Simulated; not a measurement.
# The cost of calculations on CH7BSeSi

CH7BSeSi (SMILES B[Se]C[SiH3]) has 11 atoms, and is taken here as neutral and with spin multiplicity 1. A run at the r²SCAN-D4/def2-SVP level (113 basis functions) took 2.6 s, on 2 threads of an Arm Neoverse V1. Every run below took under ten seconds.

Neighbour distances include: C–Se 1.98 Å, B–Se 1.86 Å, Si–C 1.91 Å, Si–H 1.46 Å. Single points, computed with an electronic-structure code. Each one ran with 2 threads of an Arm Neoverse V1.
- r²SCAN-D4 (def2-SVP, 113 functions; no search from other starts): 2.6 s; energy −2757.69672 hartree
- HF (STO-3G, 44 functions): 0.26 s; energy −2725.03968 hartree

No ratio is drawn from the two times, since the runs differ in settings.

The r²SCAN-D4/def2-SVP run was launched with `dft run input.yaml --threads 2 --pin off --max-ram 4350MiB --events-out events.jsonl --progress --plain --runs-dir runs`.

Times are wall-clock times, each measured once on a shared host, where other jobs can slow it. The program was a development build of December 2026, and later builds may differ in speed. Unless noted, its times include a search for a lower state from other starts. The results hold for the settings shown, and need not be converged.
